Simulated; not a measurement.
Si2NO: results and run times by method

Si2NO (SMILES O=[Si-]N=[Si]) has 4 atoms, and is taken here with a charge of −1 and with spin multiplicity 3, which need not be its ground state. A run at the r²SCAN-D4/def2-SVPD level (91 basis functions) needed 7.8 s, on 1 thread of an Intel Xeon at 2.5 GHz (Skylake/Cascade Lake). Every run below took under ten seconds.

Neighbour distances: Si–O 1.55 Å, Si–N 1.65 to 1.67 Å. Single points, run with an electronic-structure code. Settings: unrestricted. Hardware for each run: 1 thread of an Intel Xeon at 2.5 GHz (Skylake/Cascade Lake).

Method     Basis                     Energy (hartree)  Wall time  Notes
r²SCAN-D4  def2-SVPD (91 functions)  −708.59705        7.8 s      no search from other starts
HF         STO-3G (28 functions)     −698.47722        3.6 s

No ratio is drawn from the two times, since the runs differ in settings. The highest filled level lies above zero in at least one run, where the extra charge is then held only by the finite basis. ⟨S²⟩ of the unrestricted determinant reaches 2.66, against 2.00 for a pure spin state.

The r²SCAN-D4/def2-SVPD run was launched with:
    dft run input.yaml --threads 1 --pin off --max-ram 2610MiB --events-out events.jsonl --progress --plain --runs-dir runs

Each time is the wall time of a single run on a host shared with other jobs, which makes it rough. The times of the program are those of a development build of December 2026. Unless noted, its times include a search for a lower state from other starts. The results hold for the settings shown, and need not be converged.
